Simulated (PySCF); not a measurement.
# What B97-D and PBE0 cost for C6H8NOP

C6H8NOP (SMILES COc1cnc(C)cp1) has 17 atoms, and is taken here as neutral and with spin multiplicity 1. An NMR calculation at the PBE0/pcSseg-1 level (200 basis functions) needed 28 s in PySCF, on 1 thread of an Arm Neoverse V2. Every run below took under a minute.

Neighbour distances include: C–P 1.73 to 1.75 Å, C–O 1.36 to 1.40 Å, C–N 1.31 to 1.33 Å, C–C 1.38 to 1.50 Å. NMR calculations with field gradients, run with PySCF 2.14.0 (with in-house routines). Settings: density fitting. Hardware for each run: 1 thread of an Arm Neoverse V2.
- B97-D (6-31G, 101 functions; also a triplet excitation): 22 s; mean C shielding 85.2 ppm, mean H shielding 28.19 ppm, HOMO–LUMO gap 3.18 eV
- PBE0 (pcSseg-1, 200 functions): 28 s; mean C shielding 63.7 ppm, mean H shielding 26.90 ppm, HOMO–LUMO gap 5.01 eV

No ratio is drawn from the two times, since the runs differ in settings.

Each time is the wall time of a single run on a shared host, where other jobs can slow it. The results hold for the settings shown, and need not be converged.
